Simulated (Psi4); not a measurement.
# What HF and MP2 cost for C2H2ClF

C2H2ClF has 6 atoms, and is taken here with a charge of −1 and with spin multiplicity 2. A run at the MP2/def2-SVPD level (106 basis functions) needed 11 s in Psi4, on 1 thread of an AMD EPYC 7R43 (Zen 3). Every run below took under a minute.

Neighbour distances: C–Cl 1.71 Å, C–F 1.32 Å, C–C 1.32 Å, C–H 1.08 Å. Single points, run with Psi4 1.11. Settings: def2-SVPD (106 functions); unrestricted. Each one ran with 1 thread of an AMD EPYC 7R43 (Zen 3).

| Method | Energy (hartree) | Correlation energy (hartree) | Wall time | Notes |
| --- | --- | --- | --- | --- |
| HF | −635.43850 | – | 8.4 s | also forces |
| MP2 | −636.06123 | −0.62273 | 11 s | 8 frozen orbitals |

No cost ratio is given, since the runs differ in settings. The highest filled level lies above zero in at least one run, where the extra charge is then held only by the finite basis.

The MP2 run was launched with `psi4 job.dat job.out -n 1`.

Times are wall-clock times, each measured once on a shared host, where other jobs can slow it. The results hold for the settings shown, and need not be converged.
